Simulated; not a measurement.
# The cost of calculations on C3H4OTe

C3H4OTe (SMILES [TeH]C1=CCO1) has 9 atoms, and is taken here as neutral and with spin multiplicity 1. A run at the CCSD(T)/def2-TZVPP level (230 basis functions) finished in 2.4 min, on 4 threads of an Arm Neoverse V2. Every run below took under five minutes.

Neighbour distances include: C–Te 2.08 Å, C–O 1.38 to 1.46 Å, C–C 1.34 to 1.50 Å, Te–H 1.66 Å. Single points, computed with an electronic-structure code. Settings: core potential. Each one ran with 4 threads of an Arm Neoverse V2.

| Method | Basis | Energy (hartree) | Correlation energy (hartree) | HOMO–LUMO gap (eV) | Dipole (D) | Wall time | Notes |
| --- | --- | --- | --- | --- | --- | --- | --- |
| LDA | def2-TZVPP (230 functions) | −457.96835 | – | 3.63 | – | 1.0 s |  |
| BLYP-D4 | def2-TZVPP (230 functions) | −459.86631 | – | 3.55 | – | 1.6 s |  |
| B97M-V | def2-TZVPP (230 functions) | −459.93325 | – | 3.99 | – | 7.5 s |  |
| r²SCAN-D4 | def2-TZVPP (230 functions) | −459.96104 | – | 4.01 | 1.43 | 3.7 s | also forces |
| HSE06-D4 | def2-TZVPP (230 functions) | −459.74647 | – | 4.73 | – | 2.4 s |  |
| PBE0-D4 | def2-TZVPP (230 functions) | −459.75844 | – | 5.50 | – | 2.1 s |  |
| r²SCANh-D4 | def2-TZVPP (230 functions) | −459.93812 | – | 4.70 | – | 3.6 s |  |
| B2PLYP | def2-TZVPP (230 functions) | −459.63027 | – | – | – | 4.4 s | 8 frozen orbitals |
| MP2 | def2-QZVPP (430 functions) | −459.17472 | −1.39020 | – | – | 18 s | 8 frozen orbitals |
| RPA@PBE | def2-TZVPP (230 functions) | −459.43858 | −1.72363 | – | – | 5.5 s | 8 frozen orbitals |
| CCSD(T) | def2-TZVPP (230 functions) | −458.99622 | −1.22208 | – | – | 2.4 min | 8 frozen orbitals |

At the same numerical settings on the same kind of machine, B2PLYP/def2-TZVPP took about 4.4 times as long as LDA/def2-TZVPP, RPA@PBE/def2-TZVPP about 5.5 times and CCSD(T)/def2-TZVPP about 150 times. No ratio to LDA/def2-TZVPP is drawn for r²SCAN-D4/def2-TZVPP or MP2/def2-QZVPP, since the runs differ in settings.

The CCSD(T)/def2-TZVPP run was launched with `dft run in.yaml --threads 4 --pin off --events-out ev --progress --plain --max-ram 10444MiB`.

Each time is the wall time of a single run on a host shared with other jobs, which makes it rough. The times of the program are those of a development build of December 2026. Unless noted, its times include a search for a lower state from other starts. Results belong to these settings; their convergence is not shown here.
